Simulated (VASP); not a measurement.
Si3C at 3 levels of theory: results, times and hardware

The system is a crystal of composition Si3C. A run at the HSE06 level (4 atoms, 6×6×4 k mesh) finished in 33 min in VASP, with 1 MPI rank on an Intel Xeon.

Cell: 4 atoms, space group P-4m2, edges of 3.432, 3.432 and 5.000 Å, angles of 90°, 14.72 Å³ per atom. Single points with forces and stress, computed with VASP 6.6.1. Settings: plane waves to 520 eV with PAW (C, Si); a 6×6×4 k mesh; no spin polarisation.

Method  Gap (eV)  Pressure (GPa)  Largest force (eV/Å)  Wall time  Hardware                                         Notes
PBE     none      1.6             0.265                 27 s       1 MPI rank, AMD EPYC 7R13 (Zen 3)
r²SCAN  none      −0.2            0.033                 40 s       1 MPI rank, Intel Xeon 6975P-C (Granite Rapids)  also fields on a grid
HSE06   none      −1.0            0.044                 33 min     1 MPI rank, Intel Xeon                           also fields on a grid

No ratio to PBE is drawn for r²SCAN or HSE06, since the runs differ in hardware and settings. The times of r²SCAN and HSE06 include a first step with PBE, which took 9.4 s and 16 s.

Starting cell: 4 atoms, space group P-4m2, edges of 3.444, 3.444 and 5.023 Å, angles of 90°, 14.89 Å³ per atom. Relaxation of cell and atoms, run with VASP 6.6.1. Settings: plane waves to 660 eV with PAW (C, Si); a 6×6×6 k mesh; no spin polarisation. r²SCAN took 4.9 min with 1 MPI rank on an Intel Xeon. Result: relaxed volume 14.70 Å³/atom, no gap.

The time of r²SCAN includes a first relaxation with PBE, which took 30 s.

Each step of the HSE06 run was launched with:
    mpirun -np 1 vasp_std > vasp.out

Times are wall-clock times, each measured once on a host shared with other jobs, which makes it rough. The results hold for the settings shown, and need not be converged.
